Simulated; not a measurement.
# CH6NOS: results and run times by method

CH6NOS (SMILES [NH3+]C(O)S) has 10 atoms, and is taken here with a charge of +1 and with spin multiplicity 1. A run at the CCSD(T)/def2-SVP level (90 basis functions) needed 5.4 s, on 1 thread of an Intel Xeon Platinum 8488C (Sapphire Rapids). Every run below took under ten seconds.

Neighbour distances include: C–S 1.82 Å, C–O 1.38 Å, C–N 1.54 Å, S–H 1.35 Å. Single points, run with an electronic-structure code. Hardware for each run: 1 thread of an Intel Xeon Platinum 8488C (Sapphire Rapids).

| Method | Basis | Energy (hartree) | Correlation energy (hartree) | HOMO–LUMO gap (eV) | Wall time | Notes |
| --- | --- | --- | --- | --- | --- | --- |
| PBE0 | def2-TZVPD (214 functions) | −569.37789 | – | 7.22 | 8.1 s | also forces |
| MP2 | def2-TZVPP (219 functions) | −568.84785 | −0.80052 | – | 5.4 s | 8 frozen orbitals |
| CCSD(T) | def2-SVP (90 functions) | −568.39956 | −0.69575 | – | 5.4 s | 8 frozen orbitals |

No ratio to PBE0/def2-TZVPD is drawn for MP2/def2-TZVPP or CCSD(T)/def2-SVP, since the runs differ in settings.

Another geometry was used too. Neighbour distances include: C–S 1.86 Å, C–O 1.36 Å, C–N 1.52 Å, S–H 1.33 Å. Single point, run with an electronic-structure code. Settings: def2-SVP (90 functions); no search from other starts. r²SCAN-D4 took 1.5 s on 1 thread of an Intel Xeon Platinum 8488C (Sapphire Rapids). Result: energy −569.24672 hartree.

The CCSD(T)/def2-SVP run was launched with `dft run input.yaml --threads 1 --pin off --max-ram 2610MiB --events-out events.jsonl --progress --plain --runs-dir runs`.

Each time is the wall time of a single run on a host shared with other jobs, which makes it rough. The times of the program are those of a development build of December 2026. Unless noted, its times include a search for a lower state from other starts. Results belong to these settings; their convergence is not shown here.
